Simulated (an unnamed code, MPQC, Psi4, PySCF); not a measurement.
# How long does CCSD(T) take for K2?

K2 has 2 atoms, and is taken here as neutral and with spin multiplicity 1.

Neighbour distances: K–K 3.39 Å. Single points, run with the unnamed code. Settings: def2-SVPD (54 functions). Hardware for each run: 1 thread of an Intel Xeon at 2.7 GHz.

| Method | Energy (hartree) | Correlation energy (hartree) | Wall time | Notes |
| --- | --- | --- | --- | --- |
| SVWN5 | −1196.22031 | – | 0.89 s |  |
| B97M-V | −1199.37923 | – | 6.6 s |  |
| r²SCAN | −1199.59968 | – | 2.8 s |  |
| HF | −1198.14164 | – | 0.43 s |  |
| B3LYP | −1199.70928 | – | 2.2 s |  |
| ωB97X | −1199.67395 | – | 7.2 s |  |
| ωB97X-V | −1199.50378 | – | 8.4 s |  |
| B2PLYP | −1199.30910 | – | 2.6 s | 10 frozen orbitals |
| MP2 | −1198.25597 | −0.11433 | 0.37 s | 10 frozen orbitals |
| RPA@PBE | −1198.33554 | −0.19658 | 2.4 s | 10 frozen orbitals |
| CCSD(T) | −1198.27214 | −0.13050 | 0.98 s | 10 frozen orbitals |

With matching settings and hardware, B3LYP took about 0.34 times as long as B97M-V, and B2PLYP about 0.40 times. A ratio under one can come from fewer iterations or a quieter host. No ratio to B97M-V is drawn for MP2, RPA@PBE or CCSD(T), because of different settings or a very short run. MP2 gives 88 % of the correlation energy of CCSD(T).

The geometry is the same as above. Single points, run with PySCF 2.14.0.

| Method | Basis | Energy (hartree) | Correlation energy (hartree) | HOMO–LUMO gap (eV) | Hardware | Notes |
| --- | --- | --- | --- | --- | --- | --- |
| PBE | def2-TZVP (66 functions) | −1199.39783 | – | 1.12 | 1 thread, Arm Neoverse V2 |  |
| r²SCAN | def2-TZVP (66 functions) | −1199.74871 | – | 1.24 | 1 thread, Arm Neoverse V2 |  |
| B3LYP | def2-TZVP (66 functions) | −1199.86428 | – | 1.69 | 1 thread, Arm Neoverse V2 |  |
| B2PLYP | def2-TZVP (66 functions) | −1199.53429 | – | – | 1 thread, Arm Neoverse V2 | 10 frozen orbitals |
| MP2 | def2-SVPD (54 functions) | −1198.25597 | −0.11433 | – | 1 thread, Intel Xeon at 2.5 GHz (Skylake/Cascade Lake) | 10 frozen orbitals; also forces |
| CCSD(T) | def2-TZVP (66 functions) | −1198.66547 | −0.37200 | – | 1 thread, Arm Neoverse V2 | 10 frozen orbitals |

The geometry is the same as above. Single points with forces, computed with MPQC 2.3.1. Settings: started from an earlier run. Hardware for each run: 1 thread of an Arm Neoverse V1.

| Method | Basis | Energy (hartree) | Correlation energy (hartree) | HOMO–LUMO gap (eV) | Notes |
| --- | --- | --- | --- | --- | --- |
| SVWN5 | def2-TZVP (66 functions) | −1196.37880 | – | 1.12 |  |
| HF | def2-SVP (48 functions) | −1198.14144 | – | 3.76 |  |
| PBE0 | def2-SVP (48 functions) | −1199.33702 | – | 1.90 |  |
| MP2 | STO-3G (26 functions) | −1186.20735 | −0.04412 | – | 10 frozen orbitals |

No ratio to SVWN5/def2-TZVP is drawn for PBE0/def2-SVP or MP2/STO-3G, since the runs differ in settings.

The geometry is the same as above. Single points, computed with Psi4 1.11.

| Method | Basis | Energy (hartree) | Correlation energy (hartree) | HOMO–LUMO gap (eV) | Hardware | Notes |
| --- | --- | --- | --- | --- | --- | --- |
| PBE | pcseg-2 (66 functions) | −1199.42950 | – | 1.13 | 1 thread, Intel Xeon Platinum 8259CL (Cascade Lake) | also forces |
| B3LYP | 6-31G* (46 functions) | −1199.79380 | – | 1.70 | 1 thread, Intel Xeon 6975P-C (Granite Rapids) | Cartesian functions |
| MP2 | def2-SVPD (54 functions) | −1198.25597 | −0.11433 | – | 1 thread, Intel Xeon 6975P-C (Granite Rapids) | 10 frozen orbitals |

No ratio to PBE/pcseg-2 is drawn for B3LYP/6-31G* or MP2/def2-SVPD, since the runs differ in hardware and settings.

The CCSD(T)/def2-TZVP run was launched with `OMP_NUM_THREADS=1 python input.py`.

Each time is the wall time of a single run on a host shared with other jobs, which makes it rough. The unnamed code was a development build of December 2026, and later builds may differ in speed. Unless noted, its times include a search for a lower state from other starts. Results belong to these settings; their convergence is not shown here.
